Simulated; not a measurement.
# Timings for LaAu6: PBE, RPA@PBE and more

LaAu6 has 7 atoms, and is taken here with a charge of +1 and with spin multiplicity 1. A run at the RPA@PBE/def2-TZVP level (280 basis functions) finished in 47 s, on 4 threads of an Arm Neoverse V1, building on an earlier run. Every run below took under a minute.

Neighbour distances: Au–Au 2.62 to 3.16 Å, La–Au 2.99 to 3.11 Å. Single points, computed with an electronic-structure code. Settings: def2-TZVP (280 functions); no search from other starts; core potential; started from an earlier run. Hardware for each run: 4 threads of an Arm Neoverse V1.

| Method | Energy (hartree) | Correlation energy (hartree) | HOMO–LUMO gap (eV) | Wall time | Notes |
| --- | --- | --- | --- | --- | --- |
| PBE-D4 | −846.37951 | – | 1.25 | 15 s | also forces |
| r²SCAN-D4 | −846.45925 | – | 1.39 | 28 s |  |
| HF | −839.88625 | – | 6.04 | 21 s |  |
| BHLYP-D4 | −845.15850 | – | 3.60 | 29 s |  |
| CAM-B3LYP-D4 | −845.71984 | – | 4.15 | 30 s |  |
| PBE0-D4 | −846.04671 | – | 2.44 | 28 s |  |
| MP2 | −842.81754 | −2.93130 | – | 28 s | no frozen orbitals |
| RPA@PBE | −843.36778 | −3.65567 | – | 47 s | no frozen orbitals |

No ratio to PBE-D4 is drawn for the higher levels, since the runs differ in settings.

The RPA@PBE run was launched with `dft run in.yaml --threads 4 --pin off --events-out ev --progress --plain --max-ram 4787MiB`.

Times are wall-clock times, each measured once on a shared host, where other jobs can slow it. The program was a development build of December 2026, and later builds may differ in speed. The results hold for the settings shown, and need not be converged.
